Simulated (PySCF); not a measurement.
# CHErN at 2 levels of theory: results, times and hardware

CHErN has 4 atoms, and is taken here with a charge of +3 and with spin multiplicity 1. A run at the r²SCAN level (66 basis functions) finished in 7.7 s in PySCF, on 2 threads of an Intel Xeon at 2.5 GHz (Skylake/Cascade Lake), building on an earlier run.

Neighbour distances: Er–N 2.18 Å, C–N 1.17 Å, C–H 1.12 Å. Single points with forces, computed with PySCF 2.14.0. Settings: Er lcecp-1-SVP with ECP57, N def2-SVP, C def2-SVP, H def2-SVP (66 functions); density fitting; 11 f electrons in the core, outside the multiplicity; started from an earlier run. Hardware for each run: 2 threads of an Intel Xeon at 2.5 GHz (Skylake/Cascade Lake).

| Method | Energy (hartree) | HOMO–LUMO gap (eV) | Wall time |
| --- | --- | --- | --- |
| BP86 | −130.30650 | 5.12 | 6.0 s |
| r²SCAN | −130.22915 | 5.84 | 7.7 s |

No cost ratio is given, because of a start from an earlier run.

The r²SCAN run was launched with `OMP_NUM_THREADS=2 python run.py`.

Times are wall-clock times, each measured once on a host shared with other jobs, which makes it rough. Results belong to these settings; their convergence is not shown here.
